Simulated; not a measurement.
# TaN3H5Cl at 2 levels of theory: results, times and hardware

TaN3H5Cl has 10 atoms, and is taken here as neutral and with spin multiplicity 3, which need not be its ground state. A run at the CCSD(T)/def2-SVP level (117 basis functions) needed 40 s, on 2 threads of an Intel Xeon 6975P-C (Granite Rapids). Every run below took under a minute.

Neighbour distances include: Ta–Cl 2.33 Å, Ta–N 1.96 to 2.31 Å, N–N 1.36 to 1.41 Å, Ta–H 1.77 Å. Single points, computed with an electronic-structure code. Settings: unrestricted; core potential. Each one ran with 2 threads of an Intel Xeon 6975P-C (Granite Rapids).

| Method | Basis | Energy (hartree) | Correlation energy (hartree) | Wall time | Notes |
| --- | --- | --- | --- | --- | --- |
| MP2 | def2-TZVPP (261 functions) | −683.41666 | −1.18123 | 17 s | 8 frozen orbitals |
| CCSD(T) | def2-SVP (117 functions) | −682.81353 | −0.94918 | 40 s | 8 frozen orbitals |

No ratio is drawn from the two times, since the runs differ in settings.

The CCSD(T)/def2-SVP run was launched with `dft run input.yaml --threads 2 --pin off --max-ram 5220MiB --events-out events.jsonl --progress --plain --runs-dir runs`.

Each time is the wall time of a single run on a host shared with other jobs, which makes it rough. The times of the program are those of a development build of December 2026. Unless noted, its times include a search for a lower state from other starts. The results hold for the settings shown, and need not be converged.
